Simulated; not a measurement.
# What PBE and HSE06 cost for SrZrO3

The system is a crystal of composition SrZrO3. A run at the HSE06 level (10 atoms, 4×4×4 k mesh) took 2.3 min, on 4 threads of an Arm Neoverse V2. Every run below took under five minutes.

Cell: 10 atoms, space group P4/mbm, edges of 5.775, 5.775 and 4.184 Å, angles of 90°, 13.96 Å³ per atom. Single points with forces, stress and bands on a path, run with an electronic-structure code. Settings: no spin polarisation. Each run used 4 threads of an Arm Neoverse V2.
- PBE (plane waves to 420 eV with PAW; 4×4×6 mesh): 7.7 s; gap 3.31 eV, pressure 2.8 GPa, largest force 0.044 eV/Å
- r²SCAN (plane waves to 500 eV with PAW; 4×4×6 mesh): 9.5 s; gap 3.84 eV, pressure 0.0 GPa, largest force 0.003 eV/Å
- HSE06 (plane waves to 420 eV with PAW; 4×4×4 mesh): 2.3 min; gap 4.82 eV, pressure −1.3 GPa, largest force 0.058 eV/Å
- PBE0 (plane waves to 420 eV with PAW; 4×4×4 mesh): 2.0 min; gap 5.57 eV, pressure −1.3 GPa, largest force 0.055 eV/Å

No ratio to PBE is drawn for r²SCAN, HSE06 or PBE0, since the runs differ in settings.

Starting cell: 10 atoms, space group P4/mbm, edges of 5.813, 5.813 and 4.205 Å, angles of 90°, 14.21 Å³ per atom. Relaxations of cell and atoms, run with an electronic-structure code. Settings: a 4×4×6 k mesh; no spin polarisation. Each one ran with 4 threads of an Arm Neoverse V2.
- PBEsol (plane waves to 420 eV with PAW): 18 s; relaxed volume 13.74 Å³/atom, gap 3.25 eV
- r²SCAN (plane waves to 500 eV with PAW): 31 s; relaxed volume 13.96 Å³/atom, gap 3.84 eV

No cost ratio is given, since the runs differ in settings.

The HSE06 run was launched with `dft run input.yaml --threads 4 --pin off --max-ram 6451MiB --backend cpu --events-out ev --progress --plain --runs-dir out`.

Each time is the wall time of a single run on a shared host, where other jobs can slow it. The program was a development build of December 2026, and later builds may differ in speed. Gaps are read on the k mesh, which can miss the band edges. Results belong to these settings; their convergence is not shown here.
